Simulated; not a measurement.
# Ge21Si11: results and run times by method

The system is a periodic cell of composition Ge21Si11. A run at the HSE06 level (64 atoms, 1×1×1 k mesh) finished in 22 s, on one NVIDIA H100 GPU and 11 threads of an AMD EPYC 7R13 (Zen 3).

Cell: 64 atoms, space group P1, edges of 11.163 Å, angles of 90°, 21.73 Å³ per atom. Single points with forces, populations and analysis of states, run with an electronic-structure code. Settings: a 1×1×1 k mesh; no spin polarisation. Hardware for each run: one NVIDIA H100 GPU and 11 threads of an AMD EPYC 7R13 (Zen 3).
- PBE (plane waves to 420 eV with PAW): 2.6 s; gap 0.42 eV, largest force 0.138 eV/Å
- r²SCAN (plane waves to 500 eV with PAW): 4.4 s; gap 0.69 eV, largest force 0.117 eV/Å
- HSE06 (plane waves to 420 eV with PAW; also fields on a grid): 22 s; gap 1.11 eV, largest force 0.103 eV/Å

No ratio to PBE is drawn for r²SCAN or HSE06, since the runs differ in settings. The gap is 0.69 eV wider with HSE06 than with PBE.

The HSE06 run was launched with `dft run in.yaml --threads 11 --pin off --max-ram 154850MiB --runs-dir r --events-out ev --progress --plain --backend cuda --devices 0, --max-vram 75GiB`.

Each time is the wall time of a single run on a shared host, where other jobs can slow it. Other jobs may have used the GPU too. The program was a development build of December 2026, and later builds may differ in speed. Gaps are read on the k mesh, which can miss the band edges. Results belong to these settings; their convergence is not shown here.
